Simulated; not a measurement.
# How long does PBE0 take for C4H13NSi?

C4H13NSi has 19 atoms, and is taken here as neutral and with spin multiplicity 3, which need not be its ground state. A run at the PBE0-D4/def2-TZVP level (270 basis functions) finished in 4.1 s, on one NVIDIA H100 GPU and 2 threads of an AMD EPYC 7R13 (Zen 3). Every run below took under ten seconds.

Neighbour distances include: Si–N 1.76 Å, Si–C 1.89 to 1.90 Å, C–N 1.45 Å, Si–H 1.51 Å. Single points, computed with an electronic-structure code. Settings: def2-TZVP (270 functions); unrestricted; no search from other starts. Hardware for each run: one NVIDIA H100 GPU and 2 threads of an AMD EPYC 7R13 (Zen 3).

| Method | Energy (hartree) | Wall time | Notes |
| --- | --- | --- | --- |
| PBE-D4 | −503.98128 | 2.4 s | started from an earlier run |
| r²SCAN-D4 | −504.25443 | 2.9 s | started from an earlier run |
| PBE0-D4 | −504.03215 | 4.1 s |  |

No ratio to PBE-D4 is drawn for r²SCAN-D4 or PBE0-D4, because of different settings or a start from an earlier run.

The PBE0-D4 run was launched with `dft run in.yaml --threads 2 --pin off --events-out ev --progress --plain --max-ram 20480MiB --backend cuda --devices 0, --max-vram 18GiB`.

Each time is the wall time of a single run on a shared host, where other jobs can slow it. Other jobs may have used the GPU too. The times of the program are those of a development build of December 2026. Results belong to these settings; their convergence is not shown here.
